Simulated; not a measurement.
# What PBE and CCSD(T) cost for CH2ClSi

CH2ClSi (SMILES [SiH2]=[C+]Cl) has 5 atoms, and is taken here with a charge of +1 and with spin multiplicity 1. A run at the CCSD(T)/def2-TZVPP level (143 basis functions) needed 13 s, on 2 threads of an Arm Neoverse V1.

Neighbour distances: C–Cl 1.56 Å, Si–C 1.71 Å, Si–H 1.47 Å. Single points, computed with an electronic-structure code. Settings: def2-TZVPP (143 functions). Each run used 2 threads of an Arm Neoverse V1.
- PBE-D4: 1.5 s; energy −788.22289 hartree
- r²SCAN-D4: 3.0 s; energy −788.52074 hartree
- B3LYP-D4: 1.8 s; energy −788.64515 hartree
- PBE0-D4: 1.7 s; energy −788.27974 hartree, HOMO–LUMO gap 2.75 eV
- ωB97M-V: 6.5 s; energy −788.54080 hartree
- CCSD(T) (11 frozen orbitals): 13 s; energy −787.57861 hartree, correlation energy −0.49181 hartree

On like hardware and at like settings, r²SCAN-D4 took about 2.1 times as long as PBE-D4, ωB97M-V about 4.5 times and CCSD(T) about 8.9 times.

The CCSD(T) run was launched with `dft run in.yaml --threads 2 --pin off --events-out ev --progress --plain --max-ram 4352MiB`.

Times are wall-clock times, each measured once on a shared host, where other jobs can slow it. The program was a development build of December 2026, and later builds may differ in speed. Unless noted, its times include a search for a lower state from other starts. Results belong to these settings; their convergence is not shown here.
